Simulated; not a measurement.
Timings for GeCl2: PBE, CCSDT(Q) and more

GeCl2 has 3 atoms, and is taken here as neutral and with spin multiplicity 3, which need not be its ground state. A run at the CCSDT(Q)/cc-pVTZ level (111 basis functions) needed 5.7 min, on one NVIDIA H100 GPU and 2 threads of an AMD EPYC 7R13 (Zen 3). Every run below took under ten minutes.

Neighbour distances: Ge–Cl 2.18 Å. Single points, computed with an electronic-structure code. Settings: cc-pVTZ (111 functions); unrestricted.

Method    Energy (hartree)  Correlation energy (hartree)  Wall time  Hardware                                            Notes
PBE       −2996.78343       –                             22 s       1 × NVIDIA H100 + 2 threads, AMD EPYC 7R13 (Zen 3)
r²SCAN    −2997.40276       –                             17 s       1 × NVIDIA H100 + 2 threads, AMD EPYC 7R13 (Zen 3)
HF        −2994.46036       –                             2.5 s      1 thread, AMD EPYC 7R13 (Zen 3)
B3LYP     −2997.54315       –                             7.0 s      1 × NVIDIA H100 + 2 threads, AMD EPYC 7R13 (Zen 3)
PBE0      −2996.90842       –                             10 s       1 × NVIDIA H100 + 2 threads, AMD EPYC 7R13 (Zen 3)
ωB97M-V   −2997.31239       –                             14 s       1 × NVIDIA H100 + 2 threads, AMD EPYC 7R13 (Zen 3)
B2PLYP    −2996.79980       –                             10 s       1 × NVIDIA H100 + 2 threads, AMD EPYC 7R13 (Zen 3)  24 frozen orbitals
RPA@PBE   −2995.16724       −0.76016                      22 s       1 × NVIDIA H100 + 2 threads, AMD EPYC 7R13 (Zen 3)  24 frozen orbitals
CCSD(T)   −2994.95998       −0.49961                      12 s       1 × NVIDIA H100 + 2 threads, AMD EPYC 7R13 (Zen 3)  24 frozen orbitals
CCSDT(Q)  −2994.96258       −0.50221                      5.7 min    1 × NVIDIA H100 + 2 threads, AMD EPYC 7R13 (Zen 3)  24 frozen orbitals

No ratio to PBE is drawn for the higher levels, because of searches for a lower state. CCSDT(Q) lies 2.60 millihartree below CCSD(T).

Another geometry was used too. Neighbour distances: Ge–Cl 2.15 Å. Single points, run with an electronic-structure code. Settings: cc-pVDZ (63 functions). Each run used 1 thread of an Arm Neoverse V2.

Method  Energy (hartree)  Correlation energy (hartree)  Wall time  Notes
PBE     −2996.68217       –                             3.9 s      unrestricted
MP2     −3014.29529       −0.34075                      0.51 s     19 frozen orbitals; restricted open-shell; no search from other starts; density fitting; scalar-relativistic

No ratio is drawn from the two times, since the runs differ in settings.

The CCSDT(Q)/cc-pVTZ run was launched with:
    dft run in.yaml --threads 2 --pin off --events-out ev --progress --plain --max-ram 24576MiB --backend cuda --devices 0, --max-vram 18GiB

Times are wall-clock times, each measured once on a host shared with other jobs, which makes it rough. Other jobs may have used the GPU too. The program was a development build of December 2026, and later builds may differ in speed. Unless noted, its times include a search for a lower state from other starts. Results belong to these settings; their convergence is not shown here.
